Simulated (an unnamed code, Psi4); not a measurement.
# InOCl2: results and run times by method

InOCl2 has 4 atoms, and is taken here with a charge of +1 and with spin multiplicity 1.

Neighbour distances: In–Cl 2.29 Å, In–O 1.99 Å. Single points with forces, run with the unnamed code. Each run used 4 threads of an Intel Xeon 6975P-C (Granite Rapids).
- RPBE (def2-TZVPP, 165 functions; unrestricted; density fitting; core potential): 12 s; energy −1185.41826 hartree
- PBE0-DH (STO-3G, 50 functions; 29 frozen orbitals): 1.5 s; energy −6668.44430 hartree

No ratio is drawn from the two times, since the runs differ in settings. ⟨S²⟩ of the unrestricted determinant reaches 1.00, against 0.00 for a pure spin state.

Another geometry was used too. Neighbour distances: In–Cl 2.33 Å, In–O 2.02 Å. Single point, computed with Psi4 1.11. Settings: def2-SVPD (109 functions); density fitting; core potential; ωB97X-D. Result: energy −1184.98089 hartree, HOMO–LUMO gap 3.85 eV.

The ωB97X-D/def2-SVPD run was launched with `psi4 cl2ino.in cl2ino.out -n 1`.

Times are wall-clock times, each measured once on a host shared with other jobs, which makes it rough. The times of the unnamed code are those of a development build of December 2026. Unless noted, its times include a search for a lower state from other starts. Results belong to these settings; their convergence is not shown here.
